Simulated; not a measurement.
# What r²SCAN and CCSD(T) cost for C5H5ClO2

C5H5ClO2 (SMILES COC1=C(Cl)CC1=O) has 13 atoms, and is taken here as neutral and with spin multiplicity 1. A run at the CCSD(T)/def2-SVP level (141 basis functions) needed 68 s, on 2 threads of an Arm Neoverse V2.

Neighbour distances: C–Cl 1.69 Å, C–O 1.20 to 1.42 Å, C–C 1.36 to 1.55 Å, C–H 1.10 Å. Single points, computed with an electronic-structure code. Hardware for each run: 2 threads of an Arm Neoverse V2.

| Method | Basis | Energy (hartree) | Correlation energy (hartree) | Wall time | Notes |
| --- | --- | --- | --- | --- | --- |
| MP2 | def2-TZVPP (329 functions) | −802.99679 | −1.44443 | 21 s | 12 frozen orbitals |
| CCSD(T) | def2-SVP (141 functions) | −802.23682 | −1.24350 | 68 s | 12 frozen orbitals |

No cost ratio is given, since the runs differ in settings.

Another geometry was used too. Neighbour distances: C–Cl 1.69 Å, C–O 1.20 to 1.42 Å, C–C 1.36 to 1.54 Å, C–H 1.09 Å. Single point, computed with an electronic-structure code. Settings: def2-SVP (141 functions); no search from other starts. r²SCAN-D4 took 3.9 s on 2 threads of an Arm Neoverse V2. Result: energy −803.50727 hartree, HOMO–LUMO gap 3.71 eV.

The CCSD(T)/def2-SVP run was launched with `dft run input.yaml --threads 2 --pin off --max-ram 5220MiB --events-out events.jsonl --progress --plain --runs-dir runs`.

Times are wall-clock times, each measured once on a shared host, where other jobs can slow it. The times of the program are those of a development build of December 2026. Unless noted, its times include a search for a lower state from other starts. Results belong to these settings; their convergence is not shown here.
